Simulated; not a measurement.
# What r²SCAN and CCSD(T) cost for C4H9AlS

C4H9AlS (SMILES C=[C](C)[AlH][S]C) has 15 atoms, and is taken here as neutral and with spin multiplicity 1. A run at the CCSD(T)/def2-SVP level (137 basis functions) needed 17 s, on 4 threads of an Arm Neoverse V1.

Neighbour distances include: Al–S 2.20 Å, C–S 1.84 Å, Al–C 1.96 Å, C–C 1.36 to 1.51 Å. Single points, computed with an electronic-structure code. Each one ran with 4 threads of an Arm Neoverse V1.

| Method | Basis | Energy (hartree) | Correlation energy (hartree) | Wall time | Notes |
| --- | --- | --- | --- | --- | --- |
| MP2 | def2-TZVPP (334 functions) | −797.18309 | −0.93014 | 8.4 s | 14 frozen orbitals |
| CCSD(T) | def2-SVP (137 functions) | −796.70899 | −0.84990 | 17 s | 14 frozen orbitals |

No ratio is drawn from the two times, since the runs differ in settings.

Another geometry was used too. Neighbour distances include: Al–S 2.20 Å, C–S 1.85 Å, Al–C 1.99 Å, C–C 1.33 to 1.51 Å. Single point, run with an electronic-structure code. Settings: def2-SVP (137 functions); no search from other starts. r²SCAN-D4 took 1.9 s on 4 threads of an Arm Neoverse V1. Result: energy −797.99564 hartree.

The CCSD(T)/def2-SVP run was launched with `dft run input.yaml --threads 4 --pin off --max-ram 7830MiB --events-out events.jsonl --progress --plain --runs-dir runs`.

Times are wall-clock times, each measured once on a shared host, where other jobs can slow it. The program was a development build of December 2026, and later builds may differ in speed. Unless noted, its times include a search for a lower state from other starts. The results hold for the settings shown, and need not be converged.
